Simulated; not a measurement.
# How long does r²SCAN take for CH2ClSiSn?

CH2ClSiSn (SMILES [Cl][Sn-]1[CH]=[SiH]1) has 6 atoms, and is taken here with a charge of −1 and with spin multiplicity 1. A run at the r²SCAN-D4/def2-SVPD level (119 basis functions) took 2.5 s, on 2 threads of an Arm Neoverse V2. Every run below took under ten seconds.

Neighbour distances include: Sn–Cl 2.69 Å, Sn–Si 2.49 Å, Sn–C 2.17 Å, Si–C 1.78 Å. Single points, computed with an electronic-structure code. Each one ran with 2 threads of an Arm Neoverse V2.

| Method | Basis | Energy (hartree) | Wall time | Notes |
| --- | --- | --- | --- | --- |
| r²SCAN-D4 | def2-SVPD (119 functions) | −1003.08925 | 2.5 s | no search from other starts; core potential |
| HF | STO-3G (52 functions) | −6741.85793 | 0.40 s |  |

No ratio is drawn from the two times, since the runs differ in settings.

The r²SCAN-D4/def2-SVPD run was launched with `dft run input.yaml --threads 2 --pin off --max-ram 4350MiB --events-out events.jsonl --progress --plain --runs-dir runs`.

Each time is the wall time of a single run on a shared host, where other jobs can slow it. The program was a development build of December 2026, and later builds may differ in speed. Unless noted, its times include a search for a lower state from other starts. The results hold for the settings shown, and need not be converged.
